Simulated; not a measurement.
# How long does B3LYP take for CHCl2Mg?

CHCl2Mg has 5 atoms, and is taken here with a charge of +1 and with spin multiplicity 1. A run at the B3LYP-D4/def2-TZVPP level (161 basis functions) finished in 11 s, on 2 threads of an Arm Neoverse V1. Every run below took under five minutes.

Neighbour distances: Cl–Cl 2.39 Å, Mg–Cl 2.32 Å, Mg–C 2.08 Å, C–H 1.09 Å. Single points, run with an electronic-structure code. Settings: def2-TZVPP (161 functions). Each run used 2 threads of an Arm Neoverse V1.

| Method | Energy (hartree) | HOMO–LUMO gap (eV) | Wall time |
| --- | --- | --- | --- |
| PBE-D4 | −1158.23439 | – | 53 s |
| r²SCAN-D4 | −1158.66397 | – | 94 s |
| B3LYP-D4 | −1158.82452 | – | 11 s |
| PBE0-D4 | −1158.29966 | 0.93 | 11 s |
| ωB97M-V | −1158.66231 | – | 34 s |

On like hardware and at like settings, r²SCAN-D4 took about 1.8 times as long as PBE-D4, and ωB97M-V about 0.65 times. A ratio under one can come from fewer iterations or a quieter host.

The B3LYP-D4 run was launched with `dft run in.yaml --threads 2 --pin off --events-out ev --progress --plain --max-ram 4352MiB`.

Each time is the wall time of a single run on a shared host, where other jobs can slow it. The program was a development build of December 2026, and later builds may differ in speed. Unless noted, its times include a search for a lower state from other starts. Results belong to these settings; their convergence is not shown here.
